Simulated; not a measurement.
# Timings for C3H6BClO: PBE, CCSD(T) and more

C3H6BClO (SMILES C=C(Cl)BOC) has 12 atoms, and is taken here as neutral and with spin multiplicity 1. A run at the CCSD(T)/def2-TZVPP level (281 basis functions) finished in 5.1 min, on 4 threads of an Arm Neoverse V1. Every run below took under ten minutes.

Neighbour distances include: C–Cl 1.74 Å, C–O 1.41 Å, B–O 1.34 Å, C–C 1.33 Å. Single points, computed with an electronic-structure code. Each one ran with 4 threads of an Arm Neoverse V1.

| Method | Basis | Energy (hartree) | Correlation energy (hartree) | HOMO–LUMO gap (eV) | Dipole (D) | Wall time | Notes |
| --- | --- | --- | --- | --- | --- | --- | --- |
| PBE-D4 | def2-TZVPP (281 functions) | −677.85742 | – | 4.03 | 2.19 | 3.2 s | also forces |
| r²SCAN-D4 | def2-TZVPP (281 functions) | −678.16372 | – | 4.44 | 2.30 | 6.0 s | also forces |
| PBE0-D4 | def2-TZVPP (281 functions) | −677.91310 | – | 6.13 | – | 3.7 s |  |
| ωB97M-V | def2-TZVPP (281 functions) | −678.20435 | – | 10.37 | 2.35 | 14 s | also forces |
| ωB97X-V | def2-TZVPP (281 functions) | −678.18572 | – | 10.62 | – | 9.5 s |  |
| B2PLYP | def2-TZVPP (281 functions) | −678.00790 | – | – | – | 8.0 s | 10 frozen orbitals |
| MP2 | def2-QZVPP (535 functions) | −677.37627 | −1.08937 | – | – | 33 s | 10 frozen orbitals |
| CCSD(T) | def2-TZVPP (281 functions) | −677.37377 | −1.10977 | – | – | 5.1 min | 10 frozen orbitals |

With matching settings and hardware, r²SCAN-D4/def2-TZVPP took about 1.9 times as long as PBE-D4/def2-TZVPP, and ωB97M-V/def2-TZVPP about 4.4 times. No ratio to PBE-D4/def2-TZVPP is drawn for the other higher levels, since the runs differ in settings.

The CCSD(T)/def2-TZVPP run was launched with `dft run in.yaml --threads 4 --pin off --events-out ev --progress --plain --max-ram 10444MiB`.

Each time is the wall time of a single run on a shared host, where other jobs can slow it. The times of the program are those of a development build of December 2026. Unless noted, its times include a search for a lower state from other starts. Results belong to these settings; their convergence is not shown here.
